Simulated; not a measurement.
# What PBE and PBE0 cost for C12H18

C12H18 has 30 atoms, and is taken here with a charge of −1 and with spin multiplicity 2. A run at the PBE0-D4/def2-SVP level (258 basis functions) needed 37 s, on 4 threads of an Arm Neoverse V1. Every run below took under five minutes.

Neighbour distances: C–C 1.34 to 1.55 Å, C–H 1.09 to 1.11 Å. Single points, run with an electronic-structure code. Settings: def2-SVP (258 functions); unrestricted; no search from other starts. Each run used 4 threads of an Arm Neoverse V1.
- PBE-D4 (started from an earlier run): 15 s; energy −467.11046 hartree
- PBE0-D4: 37 s; energy −467.18375 hartree
- r²SCAN0-D4 (started from an earlier run): 55 s; energy −467.39634 hartree

No ratio to PBE-D4 is drawn for PBE0-D4 or r²SCAN0-D4, because of different settings or a start from an earlier run. The highest filled level lies above zero in at least one run, where the extra charge is then held only by the finite basis.

The starting geometry is the same as above. Geometry optimisation, computed with an electronic-structure code. Settings: def2-SVP (258 functions); unrestricted; no search from other starts. r²SCAN-D4 took 3.2 min on 4 threads of an Arm Neoverse V1. Result: energy −467.44347 hartree.

The highest filled level lies above zero in at least one run, where the extra charge is then held only by the finite basis.

The PBE0-D4 run was launched with `dft run in.yaml --threads 4 --pin off --events-out ev --progress --plain --max-ram 6963MiB`.

Times are wall-clock times, each measured once on a host shared with other jobs, which makes it rough. The times of the program are those of a development build of December 2026. Results belong to these settings; their convergence is not shown here.
